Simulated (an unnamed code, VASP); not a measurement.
# The cost of calculations on InF3

The system is a crystal of composition InF3. A run at the G₀W₀@HSE06 level (8 atoms, 4×4×4 k mesh) finished in 63 s in the unnamed code, on one NVIDIA H100 GPU and 2 threads of an AMD EPYC 7R13 (Zen 3).

Cell: 8 atoms, space group R-3c, edges of 5.754 Å, angles of 53.8°, 14.39 Å³ per atom. Single points, computed with the unnamed code. Settings: no spin polarisation.

| Method | Basis | k mesh | Gap (eV) | Pressure (GPa) | Largest force (eV/Å) | Wall time | Hardware | Notes |
| --- | --- | --- | --- | --- | --- | --- | --- | --- |
| PBE | PAW, 420 eV | 6×6×6 | 4.29 | 4.4 | 0.134 | 3.0 s | 4 threads, Intel Xeon Platinum 8259CL (Cascade Lake) | also forces, stress and fields on a grid |
| r²SCAN | PAW, 500 eV | 6×6×6 | 5.08 | −0.5 | 0.071 | 8.1 s | 2 threads, AMD EPYC 7R13 (Zen 3) | also forces, stress, bands on a path and fields on a grid |
| HSE06 | PAW, 420 eV | 4×4×4 | 6.44 | 0.1 | 0.139 | 52 s | 1 × NVIDIA H100 + 2 threads, AMD EPYC 7R13 (Zen 3) | also forces, stress and bands on a path |
| PBE0 | PAW, 420 eV | 4×4×4 | 7.19 | 0.0 | 0.143 | 48 s | 1 × NVIDIA H100 + 2 threads, AMD EPYC 7R13 (Zen 3) | also forces, stress and bands on a path |
| G₀W₀@HSE06 | PAW, 420 eV | 4×4×4 | 8.40 | – | – | 63 s | 1 × NVIDIA H100 + 2 threads, AMD EPYC 7R13 (Zen 3) | 261 empty bands; screening to 100 eV; contour deformation |
| G₀W₀@PBEsol | PAW, 420 eV | 4×4×4 | 7.40 | – | – | 42 s | 1 × NVIDIA H100 + 2 threads, AMD EPYC 7R13 (Zen 3) | 579 empty bands; screening to 170 eV; contour deformation |

No ratio to PBE is drawn for the higher levels, since the runs differ in hardware and settings. The 8.40 eV of G₀W₀@HSE06 is a quasiparticle gap; its starting point has 6.44 eV.

The starting cell is the same as above. Relaxations of cell and atoms, run with VASP 6.6.1. Settings: plane waves to 600 eV with PAW (F, In_d); a 6×6×6 k mesh; no spin polarisation.

| Method | Relaxed volume (Å³/atom) | Gap (eV) |
| --- | --- | --- |
| LDA | 13.41 | 4.20 |
| r²SCAN | 14.51 | 5.07 |

The cell relaxes to 14.51 Å³ per atom with r²SCAN, against 13.41 with LDA.

The r²SCAN (VASP) run was launched with `mpirun -np 4 vasp_std > vasp.out`.

Times are wall-clock times, each measured once on a shared host, where other jobs can slow it. Other jobs may have used the GPU too. The times of the unnamed code are those of a development build of December 2026. Gaps are read on the k mesh, which can miss the band edges. Results belong to these settings; their convergence is not shown here.
